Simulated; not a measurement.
# C7H7B at 3 levels of theory: results, times and hardware

C7H7B (SMILES Bc1cccc2c1C2) has 15 atoms, and is taken here as neutral and with spin multiplicity 1. A run at the CCSD(T)/def2-SVP level (147 basis functions) took 20 s, on 4 threads of an Intel Xeon Platinum 8259CL (Cascade Lake). Every run below took under a minute.

Neighbour distances: C–C 1.35 to 1.50 Å, B–C 1.54 Å, C–H 1.09 to 1.10 Å, B–H 1.21 Å. Single points, run with an electronic-structure code. Hardware for each run: 4 threads of an Intel Xeon Platinum 8259CL (Cascade Lake).
- MP2 (def2-TZVPP, 346 functions; 8 frozen orbitals): 10 s; energy −295.01837 hartree, correlation energy −1.20004 hartree
- CCSD(T) (def2-SVP, 147 functions; 8 frozen orbitals): 20 s; energy −294.59285 hartree, correlation energy −1.08960 hartree

No cost ratio is given, since the runs differ in settings.

Another geometry was used too. Neighbour distances: C–C 1.36 to 1.49 Å, B–C 1.54 Å, C–H 1.08 Å, B–H 1.17 Å. Single point, run with an electronic-structure code. Settings: def2-SVP (147 functions); no search from other starts. r²SCAN-D4 took 1.8 s on 4 threads of an Intel Xeon Platinum 8259CL (Cascade Lake). Result: energy −295.29443 hartree.

The CCSD(T)/def2-SVP run was launched with `dft run input.yaml --threads 4 --pin off --max-ram 7830MiB --events-out events.jsonl --progress --plain --runs-dir runs`.

Each time is the wall time of a single run on a host shared with other jobs, which makes it rough. The program was a development build of December 2026, and later builds may differ in speed. Unless noted, its times include a search for a lower state from other starts. Results belong to these settings; their convergence is not shown here.
